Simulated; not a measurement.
# Timings for AlBH3OCl: PBE, CCSD(T) and more

AlBH3OCl (SMILES [BH2][Al]([OH])[Cl]) has 7 atoms, and is taken here as neutral and with spin multiplicity 1. A run at the CCSD(T)/def2-TZVPP level (188 basis functions) took 51 s, on 2 threads of an Arm Neoverse V2. Every run below took under a minute.

Neighbour distances include: Al–Cl 2.11 Å, Al–O 1.69 Å, Al–B 2.11 Å, O–H 0.96 Å. Single points, computed with an electronic-structure code. Settings: def2-TZVPP (188 functions). Each one ran with 2 threads of an Arm Neoverse V2.

| Method | Energy (hartree) | Correlation energy (hartree) | HOMO–LUMO gap (eV) | Wall time | Notes |
| --- | --- | --- | --- | --- | --- |
| PBE-D4 | −804.20765 | – | – | 2.1 s |  |
| r²SCAN-D4 | −804.54724 | – | – | 4.7 s |  |
| B3LYP-D4 | −804.71414 | – | – | 3.0 s |  |
| PBE0-D4 | −804.27705 | – | 5.56 | 3.1 s |  |
| ωB97M-V | −804.58313 | – | – | 12 s |  |
| CCSD(T) | −803.53884 | −0.66011 | – | 51 s | 12 frozen orbitals |

At the same numerical settings on the same kind of machine, r²SCAN-D4 took about 2.3 times as long as PBE-D4, ωB97M-V about 5.8 times and CCSD(T) about 25 times.

The CCSD(T) run was launched with `dft run in.yaml --threads 2 --pin off --events-out ev --progress --plain --max-ram 4352MiB`.

Each time is the wall time of a single run on a shared host, where other jobs can slow it. The times of the program are those of a development build of December 2026. Unless noted, its times include a search for a lower state from other starts. Results belong to these settings; their convergence is not shown here.
